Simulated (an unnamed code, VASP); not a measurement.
# What r²SCAN cost for Zn5O2

The system is a crystal of composition Zn5O2. A run at the r²SCAN level (7 atoms, 12×12×4 k mesh) finished in 52 s in the unnamed code, on 1 thread of an Intel Xeon Platinum 8259CL (Cascade Lake).

Starting cell: 7 atoms, space group P-3m1, edges of 3.406, 3.406 and 10.417 Å, angles of 90°, 90° and 120°, 14.95 Å³ per atom. Relaxation of cell and atoms, run with VASP 6.6.1. Settings: plane waves to 600 eV with PAW (O, Zn); a 12×12×4 k mesh; no spin polarisation; PBE. Result: relaxed volume 14.97 Å³/atom, no gap.

Another cell: 7 atoms, space group P-3m1, edges of 3.409, 3.409 and 10.384 Å, angles of 90°, 90° and 120°, 14.93 Å³ per atom. Single point with forces and stress, computed with the unnamed code. Settings: plane waves to 500 eV with PAW; a 12×12×4 k mesh; no spin polarisation. r²SCAN took 52 s on 1 thread of an Intel Xeon Platinum 8259CL (Cascade Lake). Result: no gap, pressure −4.2 GPa, largest force 0.132 eV/Å.

The r²SCAN run was launched with `dft run input.yaml --threads 1 --pin off --max-ram 2560MiB --backend cpu --events-out ev --progress --plain --runs-dir out`.

Times are wall-clock times, each measured once on a shared host, where other jobs can slow it. The times of the unnamed code are those of a development build of December 2026. The results hold for the settings shown, and need not be converged.
